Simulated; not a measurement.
# Timings for HfIn31P32: PBEsol and HSE06

The system is a supercell of composition HfIn31P32 with a charge of −1 per cell. A run at the HSE06 level (64 atoms, 1×1×1 shifted k mesh) took 50 s, on one NVIDIA GB200 GPU and 8 threads of an Arm Neoverse V2.

Cell: 64 atoms, edges of 11.756 Å, angles of 90°, 25.39 Å³ per atom. Single point with forces, populations and analysis of states, computed with an electronic-structure code. Settings: plane waves to 420 eV with PAW; a 1×1×1 shifted k mesh; no spin polarisation; symmetry off. HSE06 took 50 s on one NVIDIA GB200 GPU and 8 threads of an Arm Neoverse V2. Result: gap 0.18 eV, largest force 0.305 eV/Å.

Starting cell: 64 atoms, edges of 11.756 Å, angles of 90°, 25.39 Å³ per atom. Its atoms' positions may differ from those above. Relaxation of the atoms, computed with an electronic-structure code. Further output: populations. Settings: plane waves to 420 eV with PAW; a 1×1×1 shifted k mesh; no spin polarisation; symmetry off. PBEsol took 6.4 s on one NVIDIA GB200 GPU and 8 threads of an Arm Neoverse V2. Result: gap 0.02 eV.

The HSE06 run was launched with `dft run in.yaml --threads 8 --pin off --max-ram 118750MiB --runs-dir r --events-out ev --progress --plain --backend cuda --devices 0, --max-vram 170GiB`.

Times are wall-clock times, each measured once on a shared host, where other jobs can slow it. Other jobs may have used the GPU too. The times of the program are those of a development build of December 2026. Gaps lie between the cell's highest filled and lowest empty level on the k mesh. The results hold for the settings shown, and need not be converged.
